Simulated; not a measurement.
# How long does CCSD(T) take for C5H4FP?

C5H4FP (SMILES Fc1cccpc1) has 11 atoms, and is taken here as neutral and with spin multiplicity 1. A run at the CCSD(T)/def2-SVP level (122 basis functions) took 18 s, on 2 threads of an Arm Neoverse V2. Every run below took under a minute.

Neighbour distances: C–P 1.75 Å, C–F 1.35 Å, C–C 1.40 Å, C–H 1.10 Å. Single points, computed with an electronic-structure code. Hardware for each run: 2 threads of an Arm Neoverse V2.

| Method | Basis | Energy (hartree) | Correlation energy (hartree) | Wall time | Notes |
| --- | --- | --- | --- | --- | --- |
| MP2 | def2-TZVPP (284 functions) | −633.12054 | −1.17666 | 10 s | 11 frozen orbitals |
| CCSD(T) | def2-SVP (122 functions) | −632.51411 | −1.02374 | 18 s | 11 frozen orbitals |

No ratio is drawn from the two times, since the runs differ in settings.

Another geometry was used too. Neighbour distances: C–P 1.73 Å, C–F 1.35 Å, C–C 1.38 Å, C–H 1.08 Å. Single point, computed with an electronic-structure code. Settings: def2-SVP (122 functions); no search from other starts. r²SCAN-D4 took 2.3 s on 2 threads of an Arm Neoverse V2. Result: energy −633.61578 hartree, HOMO–LUMO gap 4.21 eV.

The CCSD(T)/def2-SVP run was launched with `dft run input.yaml --threads 2 --pin off --max-ram 5220MiB --events-out events.jsonl --progress --plain --runs-dir runs`.

Times are wall-clock times, each measured once on a host shared with other jobs, which makes it rough. The program was a development build of December 2026, and later builds may differ in speed. Unless noted, its times include a search for a lower state from other starts. Results belong to these settings; their convergence is not shown here.
